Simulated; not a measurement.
# The cost of calculations on Th2AsNO

The system is a crystal of composition Th2AsNO. A run at the PBE0 level (5 atoms, 4×4×2 k mesh) needed 9.5 s, on 8 threads of an Arm Neoverse V2. Every run below took under a minute.

Cell: 5 atoms, space group P3m1, edges of 4.059, 4.059 and 7.006 Å, angles of 90°, 90° and 120°, 19.99 Å³ per atom. Single points with forces, stress and populations, computed with an electronic-structure code. Settings: plane waves to 420 eV with PAW; a 4×4×2 k mesh; no spin polarisation. Each one ran with 8 threads of an Arm Neoverse V2.
- PBE (also fields on a grid): 0.73 s; gap 0.86 eV, pressure 0.1 GPa, largest force 0.035 eV/Å
- PBE0 (also DOS): 9.5 s; gap 2.16 eV, pressure −1.8 GPa, largest force 0.108 eV/Å

No ratio is drawn from the two times, since the runs differ in settings. From PBE to PBE0 the gap goes from 0.86 to 2.16 eV.

Starting cell: 5 atoms, space group P3m1, edges of 4.059, 4.059 and 7.006 Å, angles of 90°, 90° and 120°, 19.99 Å³ per atom. Relaxation at fixed volume, computed with an electronic-structure code. Settings: plane waves to 500 eV with PAW; a 6×6×4 k mesh; no spin polarisation. r²SCAN took 10 s on 8 threads of an Arm Neoverse V2. Result: gap 1.18 eV.

The PBE0 run was launched with `dft run input.yaml --threads 8 --pin off --max-ram 12288MiB --backend cpu --events-out ev --progress --plain --runs-dir out`.

Each time is the wall time of a single run on a host shared with other jobs, which makes it rough. The program was a development build of December 2026, and later builds may differ in speed. Gaps are read on the k mesh, which can miss the band edges. Results belong to these settings; their convergence is not shown here.
